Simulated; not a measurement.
# The cost of calculations on GeSiH4OCl

GeSiH4OCl (SMILES O[SiH][GeH2][Cl]) has 8 atoms, and is taken here as neutral and with spin multiplicity 2. A run at the r²SCAN-D4/def2-SVP level (102 basis functions) took 1.9 s, on 2 threads of an Intel Xeon 6975P-C (Granite Rapids).

Neighbour distances include: Ge–Cl 2.13 Å, Ge–Si 2.35 Å, Si–O 1.63 Å, Ge–H 1.53 Å. Single points, run with an electronic-structure code. Settings: unrestricted. Each one ran with 2 threads of an Intel Xeon 6975P-C (Granite Rapids).
- r²SCAN-D4 (def2-SVP, 102 functions; no search from other starts): 1.9 s; energy −2903.69934 hartree
- HF (STO-3G, 45 functions): 0.32 s; energy −2868.14736 hartree

No ratio is drawn from the two times, since the runs differ in settings.

The r²SCAN-D4/def2-SVP run was launched with `dft run input.yaml --threads 2 --pin off --max-ram 4350MiB --events-out events.jsonl --progress --plain --runs-dir runs`.

Each time is the wall time of a single run on a host shared with other jobs, which makes it rough. The program was a development build of December 2026, and later builds may differ in speed. Unless noted, its times include a search for a lower state from other starts. Results belong to these settings; their convergence is not shown here.
